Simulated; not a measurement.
# InSi2NH8O2: results and run times by method

InSi2NH8O2 has 14 atoms, and is taken here as neutral and with spin multiplicity 1. A run at the r²SCAN-D4/def2-SVP level (144 basis functions) took 3.9 s, on 2 threads of an Arm Neoverse V2.

Neighbour distances include: In–O 2.27 Å, Si–Si 2.31 Å, Si–O 1.57 to 1.69 Å, Si–H 1.48 Å. No bond of normal length joins InSi2H5O2 and NH3, which come within 2.03 Å. Single points, run with an electronic-structure code. Each one ran with 2 threads of an Arm Neoverse V2.

| Method | Basis | Energy (hartree) | HOMO–LUMO gap (eV) | Wall time | Notes |
| --- | --- | --- | --- | --- | --- |
| r²SCAN-D4 | def2-SVP (144 functions) | −978.82172 | 4.26 | 3.9 s | no search from other starts; core potential |
| HF | STO-3G (68 functions) | −6460.16083 | – | 0.76 s |  |

No ratio is drawn from the two times, since the runs differ in settings.

The r²SCAN-D4/def2-SVP run was launched with `dft run input.yaml --threads 2 --pin off --max-ram 6090MiB --events-out events.jsonl --progress --plain --runs-dir runs`.

Each time is the wall time of a single run on a host shared with other jobs, which makes it rough. The times of the program are those of a development build of December 2026. Unless noted, its times include a search for a lower state from other starts. Results belong to these settings; their convergence is not shown here.
